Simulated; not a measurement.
# TiPt2In: results and run times by method

The system is a crystal of composition TiPt2In. A relaxation of cell and atoms at the r²SCAN level (4 atoms, 14×14×6 k mesh) took 5.9 min, on 1 thread of an Intel Xeon Platinum 8259CL (Cascade Lake).

Starting cell: 4 atoms, space group P4/mmm, edges of 3.239, 3.239 and 6.628 Å, angles of 90°, 17.38 Å³ per atom. Relaxations of cell and atoms, computed with an electronic-structure code. Settings: a 14×14×6 k mesh; no spin polarisation.
- PBE (plane waves to 420 eV with PAW; also fields on a grid): 2.0 min on 1 thread of an Arm Neoverse V2; relaxed volume 17.40 Å³/atom, no gap
- r²SCAN (plane waves to 500 eV with PAW): 5.9 min on 1 thread of an Intel Xeon Platinum 8259CL (Cascade Lake); relaxed volume 16.98 Å³/atom, no gap

No ratio is drawn from the two times, since the runs differ in hardware and settings.

The r²SCAN run was launched with `dft run input.yaml --threads 1 --pin off --max-ram 2560MiB --backend cpu --events-out ev --progress --plain --runs-dir out`.

Times are wall-clock times, each measured once on a host shared with other jobs, which makes it rough. The times of the program are those of a development build of December 2026. Results belong to these settings; their convergence is not shown here.
